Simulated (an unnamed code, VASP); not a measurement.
# Al33N32: results and run times by method

The system is a supercell of composition Al33N32 with a charge of +2 per cell. A run at the HSE06 level (65 atoms, 1×1×1 shifted k mesh) finished in 24 s in the unnamed code, on one NVIDIA GB300 GPU and 8 threads of an Arm Neoverse V2.

Cell: 65 atoms, edges of 8.755 Å, angles of 90°, 10.33 Å³ per atom. Single point with forces, populations and analysis of states, computed with the unnamed code. Settings: plane waves to 420 eV with PAW; a 1×1×1 shifted k mesh; spin-polarised; symmetry off. HSE06 took 24 s on one NVIDIA GB300 GPU and 8 threads of an Arm Neoverse V2. Result: gap 1.62 eV, largest force 0.279 eV/Å, net moment 1.00 μB.

The cell is the same as above. Single point with forces, stress and populations, run with VASP 6.6.1. Settings: plane waves to 520 eV with PAW (Al, N); a 1×1×1 shifted k mesh; spin-polarised; symmetry off. PBEsol result: largest force 0.046 eV/Å, net moment 1.00 μB.

The HSE06 run was launched with `dft run in.yaml --threads 8 --pin off --max-ram 118750MiB --runs-dir r --events-out ev --progress --plain --backend cuda --devices 0,`.

Times are wall-clock times, each measured once on a shared host, where other jobs can slow it. Other jobs may have used the GPU too. The unnamed code was a development build of December 2026, and later builds may differ in speed. With spin, its times can include a search for a lower state. Gaps lie between the cell's highest filled and lowest empty level on the k mesh. The 1×1×1 mesh is coarse, and a denser one would cost more. Results belong to these settings; their convergence is not shown here.
